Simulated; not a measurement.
# Timings for Be3Te3: BLYP, PBE0 and more

Be3Te3 has 6 atoms, and is taken here as neutral and with spin multiplicity 1. A run at the PBE0/def2-SVP level (105 basis functions) needed 27 s, on 1 thread of an Intel Xeon at 2.7 GHz. Every run below took under five minutes.

Neighbour distances: Be–Te 2.25 Å, Be–Be 2.18 Å. Single points with forces, run with an electronic-structure code. Settings: core potential. Each run used 1 thread of an Intel Xeon at 2.7 GHz.
- BLYP (def2-SVP, 105 functions): 21 s; energy −848.24799 hartree, HOMO–LUMO gap 1.05 eV
- HF (def2-SVP, 105 functions): 17 s; energy −845.02645 hartree, HOMO–LUMO gap 7.18 eV
- PBE0 (def2-SVP, 105 functions): 27 s; energy −848.40153 hartree, HOMO–LUMO gap 2.52 eV
- ωB97X (def2-TZVP, 207 functions): 2.5 min; energy −848.63109 hartree, HOMO–LUMO gap 6.51 eV

No ratio to BLYP/def2-SVP is drawn for PBE0/def2-SVP or ωB97X/def2-TZVP, since the runs differ in settings.

The PBE0/def2-SVP run was launched with `dft run input.yaml --threads 1 --pin off --max-ram 3480MiB --events-out events.jsonl --progress --plain --runs-dir runs`.

Times are wall-clock times, each measured once on a shared host, where other jobs can slow it. The program was a development build of December 2026, and later builds may differ in speed. Unless noted, its times include a search for a lower state from other starts. Results belong to these settings; their convergence is not shown here.
